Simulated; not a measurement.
# C6H7NS: results and run times by method

C6H7NS (SMILES C=CC1=NCC(S)=C1) has 15 atoms, and is taken here as neutral and with spin multiplicity 1. A run at the CCSD(T)/def2-SVP level (151 basis functions) took 2.3 min, on 2 threads of an Intel Xeon at 2.5 GHz (Skylake/Cascade Lake).

Neighbour distances include: C–S 1.76 Å, C–N 1.30 to 1.45 Å, C–C 1.34 to 1.51 Å, S–H 1.35 Å. Single points, computed with an electronic-structure code. Hardware for each run: 2 threads of an Intel Xeon at 2.5 GHz (Skylake/Cascade Lake).

| Method | Basis | Energy (hartree) | Correlation energy (hartree) | Wall time | Notes |
| --- | --- | --- | --- | --- | --- |
| MP2 | def2-TZVPP (357 functions) | −684.65586 | −1.32731 | 69 s | 12 frozen orbitals |
| CCSD(T) | def2-SVP (151 functions) | −684.06144 | −1.18998 | 2.3 min | 12 frozen orbitals |

No cost ratio is given, since the runs differ in settings.

Another geometry was used too. Neighbour distances include: C–S 1.74 Å, C–N 1.29 to 1.43 Å, C–C 1.33 to 1.50 Å, S–H 1.33 Å. Single point, run with an electronic-structure code. Settings: def2-SVP (151 functions); no search from other starts. r²SCAN-D4 took 13 s on 2 threads of an Intel Xeon at 2.5 GHz (Skylake/Cascade Lake). Result: energy −685.21575 hartree, HOMO–LUMO gap 3.48 eV.

The CCSD(T)/def2-SVP run was launched with `dft run input.yaml --threads 2 --pin off --max-ram 5220MiB --events-out events.jsonl --progress --plain --runs-dir runs`.

Each time is the wall time of a single run on a shared host, where other jobs can slow it. The times of the program are those of a development build of December 2026. Unless noted, its times include a search for a lower state from other starts. The results hold for the settings shown, and need not be converged.
